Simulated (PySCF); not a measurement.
# C4H14Si3 at 2 levels of theory: results, times and hardware

C4H14Si3 (SMILES [SiH3]C([SiH3])([SiH3])C1CC1) has 21 atoms, and is taken here as neutral and with spin multiplicity 1. An NMR calculation at the PBE0/pcSseg-1 level (210 basis functions) needed 74 s in PySCF, on 1 thread of an Intel Xeon at 2.7 GHz. Every run below took under five minutes.

Neighbour distances: Si–C 1.90 Å, C–C 1.50 to 1.53 Å, Si–H 1.49 to 1.50 Å, C–H 1.09 to 1.10 Å. NMR calculations, run with PySCF 2.14.0 (with in-house routines). Settings: pcSseg-1 (210 functions); density fitting. Each one ran with 1 thread of an Intel Xeon at 2.7 GHz.

| Method | Mean C shielding (ppm) | Mean H shielding (ppm) | HOMO–LUMO gap (eV) | Wall time | Notes |
| --- | --- | --- | --- | --- | --- |
| PBE0 | 180.5 | 28.53 | 7.91 | 74 s | continuum solvent, tetrahydrofuran |
| ωB97X-D | 181.0 | 28.70 | 11.50 | 88 s |  |

No ratio is drawn from the two times, since the runs differ in settings.

Times are wall-clock times, each measured once on a host shared with other jobs, which makes it rough. Results belong to these settings; their convergence is not shown here.
